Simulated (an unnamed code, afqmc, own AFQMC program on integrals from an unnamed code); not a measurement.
# How long does CCSDT(Q) take for WO?

WO has 2 atoms, and is taken here with a charge of +1 and with spin multiplicity 6, which need not be its ground state. A run at the CCSDT(Q)/def2-TZVPP level (87 basis functions) finished in 59 s in the unnamed code, on one NVIDIA H100 GPU and 2 threads of an AMD EPYC 7R13 (Zen 3).

Neighbour distances: W–O 1.70 Å. Single points, computed with the unnamed code. Settings: unrestricted; core potential.

| Method | Basis | Energy (hartree) | Correlation energy (hartree) | Wall time | Hardware | Notes |
| --- | --- | --- | --- | --- | --- | --- |
| BLYP | def2-QZVPP (138 functions) | −141.82029 | – | 30 s | 1 × NVIDIA H100 + 2 threads, AMD EPYC 7R13 (Zen 3) |  |
| PBE | def2-QZVPP (138 functions) | −141.80191 | – | 22 s | 1 × NVIDIA H100 + 2 threads, AMD EPYC 7R13 (Zen 3) |  |
| B97M-V | def2-QZVPP (138 functions) | −141.82014 | – | 27 s | 1 × NVIDIA H100 + 2 threads, AMD EPYC 7R13 (Zen 3) |  |
| r²SCAN | def2-QZVPP (138 functions) | −141.85579 | – | 18 s | 1 × NVIDIA H100 + 2 threads, AMD EPYC 7R13 (Zen 3) |  |
| HF | def2-QZVPP (138 functions) | −140.92998 | – | 13 s | 1 thread, AMD EPYC 7R13 (Zen 3) |  |
| B3LYP | def2-QZVPP (138 functions) | −141.86104 | – | 47 s | 1 × NVIDIA H100 + 2 threads, AMD EPYC 7R13 (Zen 3) |  |
| PBE0 | def2-QZVPP (138 functions) | −141.76141 | – | 21 s | 1 × NVIDIA H100 + 2 threads, AMD EPYC 7R13 (Zen 3) |  |
| ωB97M-V | def2-QZVPP (138 functions) | −141.73269 | – | 35 s | 1 × NVIDIA H100 + 2 threads, AMD EPYC 7R13 (Zen 3) |  |
| B2PLYP | def2-QZVPP (138 functions) | −141.60655 | – | 32 s | 1 × NVIDIA H100 + 2 threads, AMD EPYC 7R13 (Zen 3) | 5 frozen orbitals |
| MP2 | def2-SVP (46 functions) | −140.99651 | −0.20326 | 0.24 s | 1 thread, Arm Neoverse V2 | 5 frozen orbitals; no search from other starts |
| RPA@PBE | def2-TZVPP (87 functions) | −141.38076 | −0.48735 | 17 s | 1 thread, AMD EPYC 7R13 (Zen 3) | 5 frozen orbitals |
| CCSD(T) | def2-QZVPP (138 functions) | −141.24699 | −0.31701 | 67 s | 1 × NVIDIA H100 + 2 threads, AMD EPYC 7R13 (Zen 3) | 5 frozen orbitals |
| CCSDT(Q) | def2-TZVPP (87 functions) | −141.22965 | −0.30458 | 59 s | 1 × NVIDIA H100 + 2 threads, AMD EPYC 7R13 (Zen 3) | 5 frozen orbitals |

No ratio to PBE/def2-QZVPP is drawn for the higher levels, because of different hardware or settings or searches for a lower state.

The geometry is the same as above. Single point, run with afqmc (an in-house AFQMC program). Settings: def2-TZVP (71 functions); unrestricted; 11 correlated electrons; integrals made beforehand. AFQMC/CISD (phaseless, with the CISD trial state; statistical error 0.16 millihartree) result: energy −141.20572 hartree.

The CCSDT(Q)/def2-TZVPP run was launched with `dft run in.yaml --threads 2 --pin off --events-out ev --progress --plain --max-ram 24576MiB --backend cuda --devices 0, --max-vram 18GiB`.

Each time is the wall time of a single run on a host shared with other jobs, which makes it rough. Other jobs may have used the GPU too. The unnamed code was a development build of December 2026, and later builds may differ in speed. Unless noted, its times include a search for a lower state from other starts. The results hold for the settings shown, and need not be converged.
